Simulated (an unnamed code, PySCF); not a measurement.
# Timings for C7H6FS: r²SCAN, CCSD(T) and more

C7H6FS (SMILES C=Cc1cc[s+]cc1F) has 15 atoms, and is taken here with a charge of +1 and with spin multiplicity 1. A run at the CCSD(T)/def2-SVP level (160 basis functions) took 62 s in the unnamed code, on 4 threads of an Arm Neoverse V1.

Neighbour distances: C–S 1.70 Å, C–F 1.32 Å, C–C 1.35 to 1.46 Å, C–H 1.09 Å. Single points, run with the unnamed code. Each one ran with 4 threads of an Arm Neoverse V1.

| Method | Basis | Energy (hartree) | Correlation energy (hartree) | Wall time | Notes |
| --- | --- | --- | --- | --- | --- |
| MP2 | def2-TZVPP (374 functions) | −766.90825 | −1.50033 | 18 s | 13 frozen orbitals |
| CCSD(T) | def2-SVP (160 functions) | −766.16181 | −1.31888 | 62 s | 13 frozen orbitals |

No cost ratio is given, since the runs differ in settings.

Another geometry was used too. Neighbour distances: C–S 1.69 to 1.70 Å, C–F 1.33 Å, C–C 1.34 to 1.44 Å, C–H 1.08 Å. NMR calculation with field gradients, a triplet excitation and fields on a grid, run with PySCF 2.14.0 (with in-house routines). Settings: pcSseg-1 (190 functions); density fitting; PBE0. Result: mean C shielding 34.9 ppm, mean H shielding 23.10 ppm, HOMO–LUMO gap 4.15 eV.

Neighbour distances: C–S 1.69 to 1.70 Å, C–F 1.33 Å, C–C 1.34 to 1.44 Å, C–H 1.08 Å. Single point, run with the unnamed code. Settings: def2-SVP (160 functions); no search from other starts. r²SCAN-D4 took 2.6 s on 4 threads of an Arm Neoverse V1. Result: energy −767.46857 hartree.

The CCSD(T)/def2-SVP run was launched with `dft run input.yaml --threads 4 --pin off --max-ram 7830MiB --events-out events.jsonl --progress --plain --runs-dir runs`.

Times are wall-clock times, each measured once on a shared host, where other jobs can slow it. The times of the unnamed code are those of a development build of December 2026. Unless noted, its times include a search for a lower state from other starts. The results hold for the settings shown, and need not be converged.
